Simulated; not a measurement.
# C5H8OSe: results and run times by method

C5H8OSe (SMILES C[Se]C1=COCC1) has 15 atoms, and is taken here as neutral and with spin multiplicity 1. A run at the r²SCAN-D4/def2-SVP level (156 basis functions) finished in 2.6 s, on 4 threads of an Arm Neoverse V1. Every run below took under ten seconds.

Neighbour distances: C–Se 1.89 to 1.96 Å, C–O 1.35 to 1.43 Å, C–C 1.33 to 1.54 Å, C–H 1.07 to 1.09 Å. Single points, run with an electronic-structure code. Each run used 4 threads of an Arm Neoverse V1.

| Method | Basis | Energy (hartree) | Wall time | Notes |
| --- | --- | --- | --- | --- |
| r²SCAN-D4 | def2-SVP (156 functions) | −2671.43208 | 2.6 s | no search from other starts |
| HF | STO-3G (56 functions) | −2639.07761 | 0.28 s |  |

No ratio is drawn from the two times, since the runs differ in settings.

The r²SCAN-D4/def2-SVP run was launched with `dft run input.yaml --threads 4 --pin off --max-ram 7830MiB --events-out events.jsonl --progress --plain --runs-dir runs`.

Each time is the wall time of a single run on a shared host, where other jobs can slow it. The times of the program are those of a development build of December 2026. Unless noted, its times include a search for a lower state from other starts. Results belong to these settings; their convergence is not shown here.
